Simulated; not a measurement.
The cost of calculations on In2Sb3O

The system is a crystal of composition In2Sb3O. A run at the r²SCAN level (6 atoms, 12×12×4 k mesh) took 72 s, on 1 thread of an Arm Neoverse V1. Every run below took under five minutes.

Cell: 6 atoms, space group P-3m1, edges of 4.381, 4.381 and 11.186 Å, angles of 90°, 90° and 120°, 30.99 Å³ per atom. Single points with forces and stress, run with an electronic-structure code. Settings: a 12×12×4 k mesh; no spin polarisation. Hardware for each run: 1 thread of an Arm Neoverse V1.

Method  Basis        Gap (eV)  Pressure (GPa)  Largest force (eV/Å)  Wall time  Notes
PBE     PAW, 420 eV  none      0.0             0.003                 3.1 min    also bands on a path, DOS, Bader charges, populations and fields on a grid
r²SCAN  PAW, 500 eV  none      −1.5            0.203                 72 s

No cost ratio is given, since the runs differ in settings.

The r²SCAN run was launched with:
    dft run input.yaml --threads 1 --pin off --max-ram 2560MiB --backend cpu --events-out ev --progress --plain --runs-dir out

Times are wall-clock times, each measured once on a host shared with other jobs, which makes it rough. The times of the program are those of a development build of December 2026. The results hold for the settings shown, and need not be converged.
